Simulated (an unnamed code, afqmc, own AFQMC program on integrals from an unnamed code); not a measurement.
# The cost of calculations on PdSiH3

PdSiH3 has 5 atoms, and is taken here with a charge of +1 and with spin multiplicity 1. A run at the CCSDT(Q)/def2-SVP level (64 basis functions) needed 38 s in the unnamed code, on one NVIDIA H100 GPU and 1 thread of an AMD EPYC 7R13 (Zen 3).

Neighbour distances: Pd–Si 2.18 Å, Pd–H 1.64 Å, Si–H 1.48 to 1.72 Å. The geometry need not be a minimum. Single points, computed with the unnamed code. Settings: core potential.

| Method | Basis | Energy (hartree) | Correlation energy (hartree) | Wall time | Hardware | Notes |
| --- | --- | --- | --- | --- | --- | --- |
| BLYP | def2-SVP (64 functions) | −418.73841 | – | 9.0 s | 1 thread, Arm Neoverse V1 | unrestricted |
| PBE | def2-SVP (64 functions) | −418.63787 | – | 9.0 s | 1 thread, Arm Neoverse V1 | unrestricted |
| r²SCAN | def2-SVP (64 functions) | −418.78853 | – | 9.5 s | 1 thread, Arm Neoverse V1 | unrestricted |
| HF | def2-SVP (64 functions) | −417.30647 | – | 5.5 s | 1 thread, Arm Neoverse V1 | unrestricted |
| B3LYP | def2-SVP (64 functions) | −418.83851 | – | 4.3 s | 1 thread, Arm Neoverse V1 | unrestricted |
| HSE06 | def2-SVP (64 functions) | −418.62853 | – | 4.6 s | 1 thread, Arm Neoverse V1 | unrestricted |
| ωB97M-V | def2-SVP (64 functions) | −418.66288 | – | 22 s | 1 thread, Arm Neoverse V1 | unrestricted |
| B2PLYP | def2-SVP (64 functions) | −418.42283 | – | 8.0 s | 1 thread, Arm Neoverse V1 | 9 frozen orbitals; unrestricted |
| MP2 | def2-mTZVP (64 functions) | −417.64893 | −0.23047 | 0.78 s | 1 thread, Intel Xeon Platinum 8488C (Sapphire Rapids) | 9 frozen orbitals; no search from other starts |
| RPA@PBE | def2-SVP (64 functions) | −417.82214 | −0.55005 | 12 s | 1 thread, Arm Neoverse V1 | 9 frozen orbitals; unrestricted |
| SC-NEVPT2(2,2) | def2-SVP (64 functions) | −417.65774 | – | 2.2 s | 1 thread, Intel Xeon Platinum 8488C (Sapphire Rapids) | frozen core |
| CCSD(T) | def2-SVP (64 functions) | −417.68203 | −0.37556 | 30 s | 1 thread, Arm Neoverse V1 | 9 frozen orbitals; unrestricted |
| CCSDT(Q) | def2-SVP (64 functions) | −417.68414 | −0.37767 | 38 s | 1 × NVIDIA H100 + 1 thread, AMD EPYC 7R13 (Zen 3) | 9 frozen orbitals; unrestricted |

No ratio to PBE/def2-SVP is drawn for the higher levels, because of different hardware or settings or searches for a lower state. ⟨S²⟩ of the unrestricted determinant reaches 0.35, against 0.00 for a pure spin state. CCSDT(Q)/def2-SVP lies 2.11 millihartree below CCSD(T)/def2-SVP. The T1 diagnostic reaches 0.068, so coupled cluster is less dependable here than usual.

The geometry is the same as above. Single point, computed with afqmc (an in-house AFQMC program). Settings: def2-TZVP (95 functions); 16 correlated electrons; integrals made beforehand. AFQMC/CISD (phaseless, with the CISD trial state; statistical error 0.22 millihartree) result: energy −417.88267 hartree.

The CCSDT(Q)/def2-SVP run was launched with `dft run in.yaml --threads 1 --pin off --events-out ev --progress --plain --max-ram 16896MiB --backend cuda --devices 0, --max-vram 18GiB`.

Times are wall-clock times, each measured once on a shared host, where other jobs can slow it. Other jobs may have used the GPU too. The unnamed code was a development build of December 2026, and later builds may differ in speed. Unless noted, its times include a search for a lower state from other starts. The results hold for the settings shown, and need not be converged.
